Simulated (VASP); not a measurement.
# What PBE and r²SCAN cost for Mn3Ag

The system is a crystal of composition Mn3Ag. A run at the r²SCAN level (4 atoms, 12×12×12 k mesh) needed 29 min in VASP, with 1 MPI rank on an Intel Xeon Platinum 8259CL (Cascade Lake).

Cell: 4 atoms, space group Fm-3m, edges of 4.404 Å, angles of 60°, 15.10 Å³ per atom. Single points with populations, run with VASP 6.6.1. Settings: a 12×12×12 k mesh; spin-polarised.
- PBE (plane waves to 500 eV with PAW (Ag, Mn_pv); also fields on a grid): 5.4 min with 1 MPI rank on an AMD EPYC (Zen 3); no gap, pressure −0.5 GPa, net moment 3.99 μB
- r²SCAN (plane waves to 520 eV with PAW (Ag, Mn_pv)): 29 min with 1 MPI rank on an Intel Xeon Platinum 8259CL (Cascade Lake); no gap, pressure 9.0 GPa, net moment 12.20 μB

No ratio is drawn from the two times, since the runs differ in hardware and settings. The time of r²SCAN includes a first step with PBE, which took 7.0 min.

Each step of the r²SCAN run was launched with `mpirun -np 1 vasp_std > vasp.out`.

Each time is the wall time of a single run on a host shared with other jobs, which makes it rough. Results belong to these settings; their convergence is not shown here.
